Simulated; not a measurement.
# How long does CCSD(T) take for C2HCl2Si?

C2HCl2Si (SMILES [C]#C[SiH](Cl)Cl) has 6 atoms, and is taken here as neutral and with spin multiplicity 2. A run at the CCSD(T)/def2-TZVPP level (202 basis functions) needed 3.0 min, on 4 threads of an Arm Neoverse V2. Every run below took under five minutes.

Neighbour distances: Si–Cl 2.03 Å, Si–C 1.81 Å, C–C 1.21 Å, Si–H 1.47 Å. Single points, run with an electronic-structure code. Settings: unrestricted. Each one ran with 4 threads of an Arm Neoverse V2.

| Method | Basis | Energy (hartree) | Correlation energy (hartree) | Dipole (D) | Wall time | Notes |
| --- | --- | --- | --- | --- | --- | --- |
| LDA | def2-TZVPP (202 functions) | −1281.85271 | – | – | 3.1 s |  |
| BLYP-D4 | def2-TZVPP (202 functions) | −1286.68424 | – | – | 6.0 s |  |
| B97M-V | def2-TZVPP (202 functions) | −1286.39218 | – | – | 15 s |  |
| r²SCAN-D4 | def2-TZVPP (202 functions) | −1286.57471 | – | 0.85 | 8.5 s | also forces |
| CAM-B3LYP-D4 | def2-TZVPP (202 functions) | −1286.69380 | – | – | 12 s |  |
| HSE06-D4 | def2-TZVPP (202 functions) | −1286.15913 | – | – | 7.5 s |  |
| PBE0-D4 | def2-TZVPP (202 functions) | −1286.18544 | – | – | 7.0 s |  |
| PBE-QIDH | def2-TZVPP (202 functions) | −1285.91285 | – | – | 4.8 s | 17 frozen orbitals |
| MP2 | def2-QZVPP (354 functions) | −1285.10513 | −0.78183 | – | 2.3 min | 17 frozen orbitals |
| RPA@PBE | def2-TZVPP (202 functions) | −1285.45664 | −1.24415 | – | 9.0 s | 17 frozen orbitals |
| CCSD(T) | def2-TZVPP (202 functions) | −1285.11076 | −0.82479 | – | 3.0 min | 17 frozen orbitals |

No ratio to LDA/def2-TZVPP is drawn for the higher levels, because of different settings or searches for a lower state. ⟨S²⟩ of the unrestricted determinant reaches 1.18, against 0.75 for a pure spin state.

The CCSD(T)/def2-TZVPP run was launched with `dft run in.yaml --threads 4 --pin off --events-out ev --progress --plain --max-ram 10444MiB`.

Times are wall-clock times, each measured once on a shared host, where other jobs can slow it. The times of the program are those of a development build of December 2026. Unless noted, its times include a search for a lower state from other starts. The results hold for the settings shown, and need not be converged.
